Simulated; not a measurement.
# The cost of calculations on C2H4BrCl

C2H4BrCl has 8 atoms, and is taken here as neutral and with spin multiplicity 1. A run at the CCSD(T)/def2-TZVPP level (208 basis functions) needed 94 s, on 4 threads of a virtual AMD Turin. Every run below took under five minutes.

Neighbour distances: C–Cl 1.73 Å, C–C 1.39 Å, C–H 1.08 to 1.29 Å. No bond of normal length joins Br and C2H4Cl, which come within 1.92 Å. The geometry comes from a search for a transition state. Single points, run with an electronic-structure code. Each one ran with 4 threads of a virtual AMD Turin.

| Method | Basis | Energy (hartree) | Correlation energy (hartree) | HOMO–LUMO gap (eV) | Wall time | Notes |
| --- | --- | --- | --- | --- | --- | --- |
| BLYP-D4 | def2-TZVPP (208 functions) | −3112.92873 | – | – | 1.3 s |  |
| PBE-D4 | def2-TZVPP (208 functions) | −3112.25896 | – | – | 1.3 s |  |
| B97M-V | def2-TZVPP (208 functions) | −3112.34520 | – | – | 4.3 s |  |
| r²SCAN-D4 | def2-TZVPP (208 functions) | −3112.83755 | – | – | 2.3 s |  |
| HF | STO-3G (41 functions) | −3076.16623 | – | – | 0.35 s |  |
| B3LYP-D4 | def2-TZVPP (208 functions) | −3112.98622 | – | – | 3.0 s |  |
| PBE0-D4 | def2-TZVPP (208 functions) | −3112.38636 | – | 3.75 | 2.8 s |  |
| ωB97M-V | def2-TZVPP (208 functions) | −3112.71070 | – | – | 7.0 s |  |
| B2PLYP | def2-TZVPP (208 functions) | −3112.33538 | – | – | 5.0 s | 16 frozen orbitals |
| MP2 | def2-QZVPP (393 functions) | −3111.15564 | −1.17671 | – | 21 s | 16 frozen orbitals |
| RPA@PBE | def2-TZVPP (208 functions) | −3111.17444 | −1.32218 | – | 4.0 s | 16 frozen orbitals |
| CCSD(T) | def2-TZVPP (208 functions) | −3110.80548 | −0.89243 | – | 94 s | 16 frozen orbitals |

At the same numerical settings on the same kind of machine, B2PLYP/def2-TZVPP took about 3.8 times as long as PBE-D4/def2-TZVPP, RPA@PBE/def2-TZVPP about 3.0 times and CCSD(T)/def2-TZVPP about 71 times. No ratio to PBE-D4/def2-TZVPP is drawn for MP2/def2-QZVPP, since the runs differ in settings.

The CCSD(T)/def2-TZVPP run was launched with `dft run in.yaml --threads 4 --pin off --events-out ev --progress --plain --max-ram 9574MiB`.

Times are wall-clock times, each measured once on a shared host, where other jobs can slow it. The program was a development build of December 2026, and later builds may differ in speed. Unless noted, its times include a search for a lower state from other starts. Results belong to these settings; their convergence is not shown here.
